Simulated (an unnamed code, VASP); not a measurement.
# What PBE and PBE0 cost for Ru2TlS2

The system is a crystal of composition Ru2TlS2. A run at the PBE0 level (5 atoms, 3×3×2 k mesh) took 15 min in VASP, with 1 MPI rank on an Intel Xeon Platinum 8488C (Sapphire Rapids).

Cell: 5 atoms, space group I4/mmm, edges of 3.786, 3.786 and 7.082 Å, angles of 74.5°, 74.5° and 90°, 18.80 Å³ per atom. Single points with forces and stress, run with VASP 6.6.1. Settings: no spin polarisation.

| Method | Basis | k mesh | Gap (eV) | Pressure (GPa) | Largest force (eV/Å) | Wall time | Hardware | Notes |
| --- | --- | --- | --- | --- | --- | --- | --- | --- |
| PBE | PAW (Ru_pv, S, Tl_d), 500 eV | 5×5×5 | none | 9.2 | 0.029 | 45 s | 1 MPI rank, Intel Xeon |  |
| PBE0 | PAW (Ru_pv, S, Tl_d), 400 eV | 3×3×2 | none | 3.6 | 0.974 | 15 min | 1 MPI rank, Intel Xeon Platinum 8488C (Sapphire Rapids) | symmetry off |

No cost ratio is given, since the runs differ in hardware and settings. The time of PBE0 includes a first step with PBE, which took 16 s.

Another cell: 5 atoms, space group I4/mmm, edges of 3.784, 3.784 and 7.216 Å, angles of 74.8°, 74.8° and 90°, 19.19 Å³ per atom. Single point with forces and stress, computed with the unnamed code. Settings: plane waves to 500 eV with PAW; a 5×5×5 k mesh; no spin polarisation; r²SCAN. Result: no gap, pressure −2.3 GPa, largest force 2.697 eV/Å.

The forces show that the atoms are well away from equilibrium.

Each step of the PBE0 run was launched with `mpirun -np 1 vasp_std > vasp.out`.

Each time is the wall time of a single run on a host shared with other jobs, which makes it rough. The unnamed code was a development build of December 2026. The 3×3×2 mesh is coarse, and a denser one would cost more. The results hold for the settings shown, and need not be converged.
